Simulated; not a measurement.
C4H4BBrO at 3 levels of theory: results, times and hardware

C4H4BBrO (SMILES OB1C=CC=C1Br) has 11 atoms, and is taken here as neutral and with spin multiplicity 1. A run at the CCSD(T)/def2-SVP level (136 basis functions) took 23 s, on 2 threads of an AMD EPYC 9R45 (Zen 5). Every run below took under a minute.

Neighbour distances include: C–Br 1.89 Å, B–O 1.34 Å, C–C 1.34 to 1.51 Å, B–C 1.58 to 1.60 Å. Single points, run with an electronic-structure code. Hardware for each run: 2 threads of an AMD EPYC 9R45 (Zen 5).

Method   Basis                       Energy (hartree)  Correlation energy (hartree)  Wall time  Notes
MP2      def2-TZVPP (290 functions)  −2827.10301       −1.22527                      8.4 s      15 frozen orbitals
CCSD(T)  def2-SVP (136 functions)    −2826.35533       −1.08059                      23 s       15 frozen orbitals

No ratio is drawn from the two times, since the runs differ in settings.

Another geometry was used too. Neighbour distances include: C–Br 1.90 Å, B–O 1.32 Å, C–C 1.34 to 1.47 Å, B–C 1.58 to 1.60 Å. Single point, run with an electronic-structure code. Settings: def2-SVP (136 functions); no search from other starts. r²SCAN-D4 took 1.6 s on 2 threads of an AMD EPYC 9R45 (Zen 5). Result: energy −2828.42039 hartree, HOMO–LUMO gap 2.29 eV.

The CCSD(T)/def2-SVP run was launched with:
    dft run input.yaml --threads 2 --pin off --max-ram 5220MiB --events-out events.jsonl --progress --plain --runs-dir runs

Each time is the wall time of a single run on a shared host, where other jobs can slow it. The times of the program are those of a development build of December 2026. Unless noted, its times include a search for a lower state from other starts. Results belong to these settings; their convergence is not shown here.
